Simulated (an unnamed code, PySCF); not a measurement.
# The cost of calculations on C4H10OSi

C4H10OSi (SMILES COC1CC1[SiH3]) has 16 atoms, and is taken here as neutral and with spin multiplicity 1. A run at the CCSD(T)/def2-SVP level (138 basis functions) finished in 22 s in the unnamed code, on 2 threads of an Intel Xeon Platinum 8488C (Sapphire Rapids).

Neighbour distances include: Si–C 1.86 Å, C–O 1.38 to 1.40 Å, C–C 1.48 to 1.52 Å, Si–H 1.50 Å. Single points, computed with the unnamed code. Each one ran with 2 threads of an Intel Xeon Platinum 8488C (Sapphire Rapids).

| Method | Basis | Energy (hartree) | Correlation energy (hartree) | Wall time | Notes |
| --- | --- | --- | --- | --- | --- |
| MP2 | def2-TZVPP (337 functions) | −522.17732 | −1.04236 | 10 s | 10 frozen orbitals |
| CCSD(T) | def2-SVP (138 functions) | −521.71251 | −0.94042 | 22 s | 10 frozen orbitals |

No ratio is drawn from the two times, since the runs differ in settings.

Another geometry was used too. Neighbour distances include: Si–C 1.89 Å, C–O 1.39 to 1.41 Å, C–C 1.49 to 1.51 Å, Si–H 1.46 to 1.47 Å. NMR calculation with field gradients and fields on a grid, run with PySCF 2.14.0 (with in-house routines). Settings: pcSseg-1 (159 functions); density fitting; PBE0. Result: mean C shielding 153.8 ppm, mean H shielding 29.08 ppm, HOMO–LUMO gap 8.59 eV.

Another geometry was used too. Neighbour distances include: Si–C 1.88 Å, C–O 1.39 to 1.41 Å, C–C 1.49 to 1.51 Å, Si–H 1.46 to 1.47 Å. Single point, computed with the unnamed code. Settings: def2-SVP (138 functions); no search from other starts. r²SCAN-D4 took 2.0 s on 2 threads of an Intel Xeon Platinum 8488C (Sapphire Rapids). Result: energy −522.67660 hartree, HOMO–LUMO gap 6.90 eV.

The CCSD(T)/def2-SVP run was launched with `dft run input.yaml --threads 2 --pin off --max-ram 5220MiB --events-out events.jsonl --progress --plain --runs-dir runs`.

Each time is the wall time of a single run on a host shared with other jobs, which makes it rough. The unnamed code was a development build of December 2026, and later builds may differ in speed. Unless noted, its times include a search for a lower state from other starts. The results hold for the settings shown, and need not be converged.
